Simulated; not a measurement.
CH3SSi at 6 levels of theory: results, times and hardware

CH3SSi has 6 atoms, and is taken here with a charge of −1 and with spin multiplicity 1. A run at the CCSD(T)/def2-TZVPPD level (187 basis functions) finished in 28 s, on 2 threads of an Intel Xeon Platinum 8259CL (Cascade Lake). Every run below took under a minute.

Neighbour distances include: Si–S 2.24 Å, C–S 1.82 Å, Si–C 1.92 Å, Si–H 1.55 Å. Single points, computed with an electronic-structure code. Settings: def2-TZVPPD (187 functions). Each run used 2 threads of an Intel Xeon Platinum 8259CL (Cascade Lake).

Method     Energy (hartree)  Correlation energy (hartree)  HOMO–LUMO gap (eV)  Wall time  Notes
PBE-D4     −727.28940        –                             –                   2.2 s
r²SCAN-D4  −727.57634        –                             –                   3.7 s
B3LYP-D4   −727.70415        –                             –                   3.3 s
PBE0-D4    −727.35045        –                             4.21                3.0 s
ωB97M-V    −727.59124        –                             –                   9.0 s
CCSD(T)    −726.64603        −0.54115                      –                   28 s       11 frozen orbitals

On like hardware and at like settings, r²SCAN-D4 took about 1.7 times as long as PBE-D4, ωB97M-V about 4.1 times and CCSD(T) about 12 times.

The CCSD(T) run was launched with:
    dft run in.yaml --threads 2 --pin off --events-out ev --progress --plain --max-ram 4352MiB

Each time is the wall time of a single run on a host shared with other jobs, which makes it rough. The program was a development build of December 2026, and later builds may differ in speed. Unless noted, its times include a search for a lower state from other starts. Results belong to these settings; their convergence is not shown here.
